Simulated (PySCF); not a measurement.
How long does PBE0 take for C5H8F3PSi?

C5H8F3PSi (SMILES FC(F)(F)P1CCC=C1[SiH3]) has 18 atoms, and is taken here as neutral and with spin multiplicity 1. An NMR calculation at the PBE0/pcSseg-1 level (224 basis functions) finished in 62 s in PySCF, on 1 thread of an Arm Neoverse V1. Every run below took under five minutes.

Neighbour distances include: C–P 1.84 to 1.89 Å, Si–C 1.87 Å, C–F 1.34 Å, C–C 1.35 to 1.53 Å. NMR calculations, computed with PySCF 2.14.0 (with in-house routines). Settings: pcSseg-1 (224 functions); density fitting. Each one ran with 1 thread of an Arm Neoverse V1.

Method  Mean C shielding (ppm)  Mean H shielding (ppm)  HOMO–LUMO gap (eV)  Wall time  Notes
KT2     84.2                    27.36                   4.24                73 s
PBE0    80.9                    27.34                   6.37                62 s       continuum solvent, water

No ratio is drawn from the two times, since the runs differ in settings.

Times are wall-clock times, each measured once on a host shared with other jobs, which makes it rough. Results belong to these settings; their convergence is not shown here.
